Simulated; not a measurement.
# How long does r²SCAN take for Ti14PN16?

The system is a supercell of composition Ti14PN16. A run at the r²SCAN level (31 atoms, 3×3×3 k mesh) needed 11 s, on one NVIDIA H100 GPU and 2 threads of an AMD EPYC 7R13 (Zen 3). Every run below took under a minute.

Cell: 31 atoms, edges of 7.355 Å, angles of 109.5°, 9.88 Å³ per atom. Single points with forces, computed with an electronic-structure code. Settings: a 3×3×3 k mesh; no spin polarisation. Each one ran with one NVIDIA H100 GPU and 2 threads of an AMD EPYC 7R13 (Zen 3).
- LDA (plane waves to 420 eV with PAW (an earlier set)): 11 s; no gap, largest force 0.222 eV/Å
- PBEsol (plane waves to 420 eV with PAW (an earlier set)): 14 s; no gap, largest force 0.083 eV/Å
- r²SCAN (plane waves to 500 eV with PAW (an earlier set)): 11 s; no gap, largest force 0.264 eV/Å

No ratio to LDA is drawn for r²SCAN, since the runs differ in settings.

Times are wall-clock times, each measured once on a host shared with other jobs, which makes it rough. Other jobs may have used the GPU too. The program was a development build of December 2026, and later builds may differ in speed. The results hold for the settings shown, and need not be converged.
